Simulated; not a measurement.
# CdI2 at 3 levels of theory: results, times and hardware

CdI2 has 3 atoms, and is taken here with a charge of −1 and with spin multiplicity 2. A run at the PBE0-D4/def2-TZVPD level (158 basis functions) took 7.5 s, on 4 threads of an Intel Xeon at 2.5 GHz, building on an earlier run.

Neighbour distances: Cd–I 2.59 Å. Single points, run with an electronic-structure code. Settings: def2-TZVPD (158 functions); unrestricted; no search from other starts; core potential; started from an earlier run. Hardware for each run: 4 threads of an Intel Xeon at 2.5 GHz.
- PBE-D4: 3.8 s; energy −763.31423 hartree
- r²SCAN-D4: 8.0 s; energy −763.62238 hartree
- PBE0-D4: 7.5 s; energy −763.35539 hartree

No ratio to PBE-D4 is drawn for r²SCAN-D4 or PBE0-D4, because of a start from an earlier run. The highest filled level lies above zero in at least one run, where the extra charge is then held only by the finite basis.

The PBE0-D4 run was launched with `dft run in.yaml --threads 4 --pin off --events-out ev --progress --plain --max-ram 3916MiB`.

Times are wall-clock times, each measured once on a shared host, where other jobs can slow it. The program was a development build of December 2026, and later builds may differ in speed. Results belong to these settings; their convergence is not shown here.
